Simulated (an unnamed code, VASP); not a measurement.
# The cost of calculations on ZrTiO4

The system is a periodic cell of composition ZrTiO4. A relaxation of cell and atoms at the r²SCAN level (24 atoms, 6×4×4 k mesh) took 6.8 min in the unnamed code, on 8 threads of an Intel Xeon 6975P-C (Granite Rapids).

Starting cell: 24 atoms, space group P1, edges of 4.853, 5.664 and 10.191 Å, angles of 90.3°, 91.7° and 90.1°, 11.67 Å³ per atom. Relaxations of cell and atoms, computed with the unnamed code. Settings: no spin polarisation. Each one ran with 8 threads of an Intel Xeon 6975P-C (Granite Rapids).
- PBE (plane waves to 420 eV with PAW (an earlier set); 6×4×4 mesh; also fields on a grid): 8.3 min; relaxed volume 11.24 Å³/atom, gap 2.78 eV
- PBEsol (plane waves to 420 eV with PAW (an earlier set); 4×4×2 mesh): 52 s; relaxed volume 10.85 Å³/atom, gap 2.80 eV
- r²SCAN (plane waves to 500 eV with PAW (an earlier set); 6×4×4 mesh; also fields on a grid): 6.8 min; relaxed volume 10.98 Å³/atom, gap 3.19 eV

No ratio to PBE is drawn for r²SCAN, since the runs differ in settings.

The cell is the same as at the start above. Single points with forces and stress, computed with VASP 6.6.1. Settings: a 4×4×2 k mesh; no spin polarisation.
- PBEsol (plane waves to 600 eV with PAW (O, Ti_sv, Zr_sv); also fields on a grid): gap 2.86 eV, pressure −9.1 GPa, largest force 0.267 eV/Å
- r²SCAN (plane waves to 580 eV with PAW (O, Ti_sv, Zr_sv); also field gradients): gap 3.30 eV, pressure −6.9 GPa, largest force 0.250 eV/Å

The r²SCAN (unnamed code) run was launched with `dft run input.yaml --threads 8 --pin off --max-ram 22528MiB --backend cpu --events-out ev --progress --plain --runs-dir out`.

Times are wall-clock times, each measured once on a shared host, where other jobs can slow it. The times of the unnamed code are those of a development build of December 2026. Gaps are read on the k mesh, which can miss the band edges. Results belong to these settings; their convergence is not shown here.
